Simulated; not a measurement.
How long does B3LYP5 take for C4H12Ti?

C4H12Ti has 17 atoms, and is taken here with a charge of +1 and with spin multiplicity 2. A run at the B3LYP5/def2-TZVP level (241 basis functions) needed 94 s, on 2 threads of an AMD EPYC 7R13 (Zen 3). Every run below took under five minutes.

Neighbour distances: Ti–C 2.06 Å, C–H 1.10 Å. Single points, run with an electronic-structure code.

Method       Basis                         Energy (hartree)  Wall time  Hardware                                            Notes
BLYP-D3(BJ)  x2c-TZVPPall (356 functions)  −1013.22496       32 s       1 × NVIDIA H100 + 2 threads, AMD EPYC 7R13 (Zen 3)  restricted open-shell
B3LYP5       def2-TZVP (241 functions)     −1008.62444       94 s       2 threads, AMD EPYC 7R13 (Zen 3)                    unrestricted

No ratio is drawn from the two times, since the runs differ in hardware and settings. A busy host probably lengthened the run of BLYP-D3(BJ)/x2c-TZVPPall.

The B3LYP5/def2-TZVP run was launched with:
    dft run in.yaml --threads 2 --pin off --events-out ev --progress --plain --max-ram 32768MiB --backend cpu

Each time is the wall time of a single run on a shared host, where other jobs can slow it. Other jobs may have used the GPU too. The program was a development build of December 2026, and later builds may differ in speed. Unless noted, its times include a search for a lower state from other starts. The results hold for the settings shown, and need not be converged.
